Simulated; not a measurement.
# C2H9GeNSi: results and run times by method

C2H9GeNSi (SMILES C1[CH2][GeH2][SiH2]N1) has 14 atoms, and is taken here as neutral and with spin multiplicity 1. A run at the CCSD(T)/def2-SVP level (137 basis functions) took 20 s, on 4 threads of an Arm Neoverse V1. Every run below took under a minute.

Neighbour distances include: Ge–Si 2.39 Å, Ge–C 2.00 Å, Si–N 1.75 Å, C–N 1.47 Å. Single points, run with an electronic-structure code. Hardware for each run: 4 threads of an Arm Neoverse V1.

| Method | Basis | Energy (hartree) | Correlation energy (hartree) | Wall time | Notes |
| --- | --- | --- | --- | --- | --- |
| MP2 | def2-TZVPP (309 functions) | −2500.73722 | −0.93942 | 7.8 s | 17 frozen orbitals |
| CCSD(T) | def2-SVP (137 functions) | −2500.14124 | −0.86185 | 20 s | 17 frozen orbitals |

No cost ratio is given, since the runs differ in settings.

Another geometry was used too. Neighbour distances include: Ge–Si 2.33 Å, Ge–C 1.99 Å, Si–N 1.72 Å, C–N 1.45 Å. Single point, run with an electronic-structure code. Settings: def2-SVP (137 functions); no search from other starts. r²SCAN-D4 took 2.1 s on 4 threads of an Arm Neoverse V1. Result: energy −2502.31879 hartree.

The CCSD(T)/def2-SVP run was launched with `dft run input.yaml --threads 4 --pin off --max-ram 7830MiB --events-out events.jsonl --progress --plain --runs-dir runs`.

Each time is the wall time of a single run on a host shared with other jobs, which makes it rough. The times of the program are those of a development build of December 2026. Unless noted, its times include a search for a lower state from other starts. The results hold for the settings shown, and need not be converged.
